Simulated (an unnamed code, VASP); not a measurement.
# How long does r²SCAN take for Y2CI2?

The system is a crystal of composition Y2CI2. A relaxation of cell and atoms at the r²SCAN+rVV10 level (5 atoms, 8×8×8 k mesh) needed 1.9 min in the unnamed code, on 2 threads of an AMD EPYC 7R13 (Zen 3).

Starting cell: 5 atoms, space group I4/mmm, edges of 7.830 Å, angles of 146.1°, 146.1° and 48.7°, 29.72 Å³ per atom. Relaxation of cell and atoms, run with the unnamed code. Settings: plane waves to 500 eV with PAW; an 8×8×8 k mesh; no spin polarisation. r²SCAN+rVV10 took 1.9 min on 2 threads of an AMD EPYC 7R13 (Zen 3). Result: relaxed volume 30.96 Å³/atom, no gap.

The cell is the same as at the start above. Single point with forces, stress and fields on a grid, computed with VASP 6.6.1. Settings: plane waves to 600 eV with PAW (C, I, Y_sv); a 6×6×6 k mesh; no spin polarisation; PBEsol. Result: no gap, pressure 0.0 GPa.

The r²SCAN+rVV10 run was launched with `dft run input.yaml --threads 2 --pin off --max-ram 29491MiB --backend cpu --events-out ev --progress --plain --runs-dir out`.

Times are wall-clock times, each measured once on a shared host, where other jobs can slow it. The times of the unnamed code are those of a development build of December 2026. Results belong to these settings; their convergence is not shown here.
